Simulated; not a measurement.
# Timings for AlN: PBEsol and PBE0

The system is a periodic cell of composition AlN. A run at the PBE0 level (96 atoms, 1×1×1 shifted k mesh) finished in 29 s, on one NVIDIA GB300 GPU and 8 threads of an Arm Neoverse V2. Every run below took under a minute.

Cell: 96 atoms, space group P1, edges of 9.341, 10.787 and 9.967 Å, angles of 90°, 10.46 Å³ per atom. Single points with forces, populations and analysis of states, computed with an electronic-structure code. Settings: plane waves to 420 eV with PAW; a 1×1×1 shifted k mesh; no spin polarisation; symmetry off. Hardware for each run: one NVIDIA GB300 GPU and 8 threads of an Arm Neoverse V2.
- PBEsol (also stress): 4.6 s; gap 3.92 eV, largest force 5.288 eV/Å
- PBE0: 29 s; gap 6.03 eV, largest force 5.476 eV/Å

No ratio is drawn from the two times, since the runs differ in settings. The gap is 2.11 eV wider with PBE0 than with PBEsol. The forces show that the atoms are well away from equilibrium.

The PBE0 run was launched with `dft run in.yaml --threads 8 --pin off --max-ram 118750MiB --runs-dir r --events-out ev --progress --plain --backend cuda --devices 0,`.

Times are wall-clock times, each measured once on a shared host, where other jobs can slow it. Other jobs may have used the GPU too. The program was a development build of December 2026, and later builds may differ in speed. Gaps are read on the k mesh, which can miss the band edges. The results hold for the settings shown, and need not be converged.
